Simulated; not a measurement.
The cost of calculations on Ta2H2O6

Ta2H2O6 has 10 atoms, and is taken here as neutral and with spin multiplicity 1. A run at the CCSD(T)/def2-SVP level (158 basis functions) needed 3.1 min, on 4 threads of an Arm Neoverse V1, building on an earlier run. Every run below took under five minutes.

Neighbour distances: Ta–Ta 2.96 Å, Ta–O 1.87 to 2.07 Å, O–O 1.45 Å, O–H 0.97 Å. Single points, run with an electronic-structure code. Settings: no search from other starts; core potential; started from an earlier run. Each run used 4 threads of an Arm Neoverse V1.

Method     Basis                      Energy (hartree)  Correlation energy (hartree)  HOMO–LUMO gap (eV)  Dipole (D)  Wall time  Notes
PBE-D4     def2-TZVP (278 functions)  −566.65888        –                             0.18                5.94        5.0 s      also forces
r²SCAN-D4  def2-TZVP (278 functions)  −566.87362        –                             0.27                –           9.5 s
B3LYP-D4   def2-TZVP (278 functions)  −567.06197        –                             1.50                –           6.5 s
HSE06-D4   def2-TZVP (278 functions)  −566.48969        –                             1.07                –           7.0 s
PBE0-D4    def2-TZVP (278 functions)  −566.51036        –                             1.84                –           9.5 s
CCSD(T)    def2-SVP (158 functions)   −564.63930        −1.76324                      –                   –           3.1 min    6 frozen orbitals

No ratio to PBE-D4/def2-TZVP is drawn for the higher levels, since the runs differ in settings. The T1 diagnostic reaches 0.063, so coupled cluster is less dependable here than usual.

The CCSD(T)/def2-SVP run was launched with:
    dft run in.yaml --threads 4 --pin off --events-out ev --progress --plain --max-ram 4787MiB

Times are wall-clock times, each measured once on a shared host, where other jobs can slow it. The program was a development build of December 2026, and later builds may differ in speed. The results hold for the settings shown, and need not be converged.
